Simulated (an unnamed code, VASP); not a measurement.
The cost of calculations on BeCu2Si2

The system is a crystal of composition BeCu2Si2. A relaxation of cell and atoms at the r²SCAN level (5 atoms, 14×14×14 k mesh) finished in 3.1 min in the unnamed code, on 1 thread of an Arm Neoverse V2.

Starting cell: 5 atoms, space group I4/mmm, edges of 5.929 Å, angles of 145.2°, 145.2° and 50°, 13.48 Å³ per atom. Relaxation of cell and atoms, run with the unnamed code. Settings: plane waves to 500 eV with PAW; a 14×14×14 k mesh; no spin polarisation. r²SCAN took 3.1 min on 1 thread of an Arm Neoverse V2. Result: relaxed volume 13.47 Å³/atom, no gap.

Starting cell: 5 atoms, space group I4/mmm, edges of 5.931 Å, angles of 145.6°, 145.6° and 49.5°, 13.28 Å³ per atom. Relaxation of cell and atoms, computed with VASP 6.6.1. Settings: plane waves to 600 eV with PAW (Be, Cu, Si); a 14×14×14 k mesh; no spin polarisation; PBEsol. Result: relaxed volume 13.31 Å³/atom, no gap.

The r²SCAN run was launched with:
    dft run input.yaml --threads 1 --pin off --max-ram 2560MiB --backend cpu --events-out ev --progress --plain --runs-dir out

Times are wall-clock times, each measured once on a host shared with other jobs, which makes it rough. The times of the unnamed code are those of a development build of December 2026. Results belong to these settings; their convergence is not shown here.
